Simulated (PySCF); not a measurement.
The cost of calculations on C2H9AsOSi

C2H9AsOSi (SMILES CCO[SiH2][AsH2]) has 14 atoms, and is taken here as neutral and with spin multiplicity 1. An NMR calculation at the PBE0/pcSseg-1 level (161 basis functions) took 13 s in PySCF, on 1 thread of an AMD EPYC 9R14 (Zen 4). Every run below took under a minute.

Neighbour distances include: Si–As 2.30 Å, Si–O 1.62 Å, C–O 1.40 Å, C–C 1.52 Å. NMR calculations with field gradients, computed with PySCF 2.14.0 (with in-house routines). Settings: pcSseg-1 (161 functions); density fitting. Hardware for each run: 1 thread of an AMD EPYC 9R14 (Zen 4).

Method  Mean C shielding (ppm)  Mean H shielding (ppm)  HOMO–LUMO gap (eV)  Wall time
OPBE    144.7                   28.71                   6.00                19 s
PBE0    144.0                   28.81                   7.76                13 s

No ratio is drawn from the two times, since the runs differ in settings.

Each time is the wall time of a single run on a shared host, where other jobs can slow it. The results hold for the settings shown, and need not be converged.
